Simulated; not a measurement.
How long does CCSD(T) take for C4H12FNSi?

C4H12FNSi (SMILES CC[SiH](F)N(C)C) has 19 atoms, and is taken here as neutral and with spin multiplicity 1. A run at the CCSD(T)/def2-SVP level (162 basis functions) finished in 56 s, on 4 threads of an Arm Neoverse V1. Every run below took under a minute.

Neighbour distances include: Si–F 1.65 Å, Si–N 1.72 Å, Si–C 1.88 Å, C–N 1.45 Å. Single points, computed with an electronic-structure code. Each run used 4 threads of an Arm Neoverse V1.

Method   Basis                       Energy (hartree)  Correlation energy (hartree)  Wall time  Notes
MP2      def2-TZVPP (396 functions)  −602.80261        −1.29187                      13 s       11 frozen orbitals
CCSD(T)  def2-SVP (162 functions)    −602.17954        −1.13932                      56 s       11 frozen orbitals

No cost ratio is given, since the runs differ in settings.

Another geometry was used too. Neighbour distances include: Si–F 1.62 Å, Si–N 1.71 Å, Si–C 1.90 Å, C–N 1.44 Å. Single point, computed with an electronic-structure code. Settings: def2-SVP (162 functions); no search from other starts. r²SCAN-D4 took 2.3 s on 4 threads of an Arm Neoverse V1. Result: energy −603.29027 hartree.

The CCSD(T)/def2-SVP run was launched with:
    dft run input.yaml --threads 4 --pin off --max-ram 7830MiB --events-out events.jsonl --progress --plain --runs-dir runs

Each time is the wall time of a single run on a shared host, where other jobs can slow it. The times of the program are those of a development build of December 2026. Unless noted, its times include a search for a lower state from other starts. Results belong to these settings; their convergence is not shown here.
